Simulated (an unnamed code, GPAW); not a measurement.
# PdS: results and run times by method

The system is a crystal of composition PdS. A relaxation of cell and atoms at the B3LYP level (2 atoms, 4×4×4 k mesh) finished in 38 s in the unnamed code, on one NVIDIA H100 GPU and 2 threads of an AMD EPYC 7R13 (Zen 3).

Starting cell: 2 atoms, space group Pm-3m, edges of 3.248 Å, angles of 90°, 17.13 Å³ per atom. Relaxations of cell and atoms, computed with the unnamed code. Settings: plane waves to 420 eV with PAW; a 4×4×4 k mesh; no spin polarisation. Each one ran with one NVIDIA H100 GPU and 2 threads of an AMD EPYC 7R13 (Zen 3).
- HF: 53 s; relaxed volume 15.59 Å³/atom, no gap
- B3LYP: 38 s; relaxed volume 15.64 Å³/atom, no gap
- HSE06: 30 s; relaxed volume 14.57 Å³/atom, no gap
- PBE0: 28 s; relaxed volume 14.56 Å³/atom, no gap

No ratio to HF is drawn for B3LYP, HSE06 or PBE0, because of possibly different numbers of steps.

The cell is the same as at the start above. Single point with stress, run with GPAW 26.7.0. Settings: plane waves to 450 eV with PAW; a 7×7×7 k mesh; no spin polarisation. PBE result: no gap.

Each time is the wall time of a single run on a shared host, where other jobs can slow it. Other jobs may have used the GPU too. The unnamed code was a development build of December 2026, and later builds may differ in speed. The 4×4×4 mesh is coarse, and a denser one would cost more. Results belong to these settings; their convergence is not shown here.
